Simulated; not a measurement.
# Timings for Mg9S9: PBE, RPA@PBE and more

Mg9S9 has 18 atoms, and is taken here as neutral and with spin multiplicity 1. A run at the RPA@PBE/def2-SVP level (324 basis functions) took 6.0 s, on one NVIDIA H100 GPU and 2 threads of an AMD EPYC 7R13 (Zen 3), building on an earlier run. Every run below took under ten seconds.

Neighbour distances: Mg–S 2.38 to 2.46 Å, Mg–Mg 3.04 Å. Single points, computed with an electronic-structure code. Settings: no search from other starts.

| Method | Basis | Energy (hartree) | Correlation energy (hartree) | HOMO–LUMO gap (eV) | Wall time | Hardware | Notes |
| --- | --- | --- | --- | --- | --- | --- | --- |
| PBE-D4 | def2-SVP (324 functions) | −5381.28005 | – | 3.36 | 4.1 s | 1 × NVIDIA H100 + 2 threads, AMD EPYC 7R13 (Zen 3) | started from an earlier run |
| r²SCAN-D4 | def2-TZVP (621 functions) | −5385.33087 | – | 3.89 | 7.0 s | 1 × NVIDIA H100 + 2 threads, AMD EPYC 7R13 (Zen 3) | density fitting; started from an earlier run |
| HF | STO-3G (162 functions) | −5313.73776 | – | 12.74 | 8.0 s | 2 threads, AMD EPYC 7R13 (Zen 3) |  |
| PBE0-D4 | def2-SVP (324 functions) | −5381.76840 | – | 5.07 | 4.6 s | 1 × NVIDIA H100 + 2 threads, AMD EPYC 7R13 (Zen 3) | started from an earlier run |
| MP2 | def2-SVP (324 functions) | −5375.21561 | −1.47576 | – | 4.0 s | 1 × NVIDIA H100 + 2 threads, AMD EPYC 7R13 (Zen 3) | 54 frozen orbitals; started from an earlier run |
| RPA@PBE | def2-SVP (324 functions) | −5376.02853 | −2.42436 | – | 6.0 s | 1 × NVIDIA H100 + 2 threads, AMD EPYC 7R13 (Zen 3) | 54 frozen orbitals; started from an earlier run |

No ratio to PBE-D4/def2-SVP is drawn for the higher levels, because of different settings or a start from an earlier run.

The RPA@PBE/def2-SVP run was launched with `dft run in.yaml --threads 2 --pin off --events-out ev --progress --plain --max-ram 22528MiB --backend cuda --devices 0, --max-vram 18GiB`.

Times are wall-clock times, each measured once on a host shared with other jobs, which makes it rough. Other jobs may have used the GPU too. The times of the program are those of a development build of December 2026. The results hold for the settings shown, and need not be converged.
